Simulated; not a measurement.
# The cost of calculations on Li2O

Li2O has 3 atoms, and is taken here as neutral and with spin multiplicity 5, which need not be its ground state. A run at the CCSD(T)/def2-TZVPP level (69 basis functions) needed 0.65 s, on 4 threads of an Arm Neoverse V2, building on an earlier run.

No bond of normal length joins Li, Li and O, which come within 3.40 Å. Single points, run with an electronic-structure code. Settings: unrestricted; no search from other starts. Each run used 4 threads of an Arm Neoverse V2.

| Method | Basis | Energy (hartree) | Correlation energy (hartree) | Wall time | Notes |
| --- | --- | --- | --- | --- | --- |
| PBE-D4 | def2-TZVP (59 functions) | −89.93784 | – | 0.55 s | started from an earlier run |
| r²SCAN-D4 | def2-TZVP (59 functions) | −90.02017 | – | 1.1 s | started from an earlier run |
| HF | 6-31G (27 functions) | −89.64177 | – | 0.10 s |  |
| B3LYP-D4 | def2-TZVP (59 functions) | −90.08550 | – | 0.55 s | started from an earlier run |
| r²SCAN0-D4 | def2-TZVP (59 functions) | −90.01702 | – | 1.2 s | started from an earlier run |
| r²SCANh-D4 | def2-TZVP (59 functions) | −90.01885 | – | 1.1 s | started from an earlier run |
| B2PLYP | def2-TZVP (59 functions) | −90.00856 | – | 0.50 s | 1 frozen orbital; started from an earlier run |
| MP2 | def2-TZVP (59 functions) | −89.88310 | −0.20473 | 0.15 s | 1 frozen orbital; started from an earlier run |
| RPA@PBE | def2-TZVP (59 functions) | −90.09915 | −0.43265 | 0.50 s | 1 frozen orbital; started from an earlier run |
| CCSD(T) | def2-TZVPP (69 functions) | −89.91248 | −0.23400 | 0.65 s | 1 frozen orbital; started from an earlier run |

No ratio to PBE-D4/def2-TZVP is drawn for the higher levels, because of different settings or a start from an earlier run.

The CCSD(T)/def2-TZVPP run was launched with `dft run in.yaml --threads 4 --pin off --events-out ev --progress --plain --max-ram 3916MiB`.

Times are wall-clock times, each measured once on a shared host, where other jobs can slow it. The program was a development build of December 2026, and later builds may differ in speed. Results belong to these settings; their convergence is not shown here.
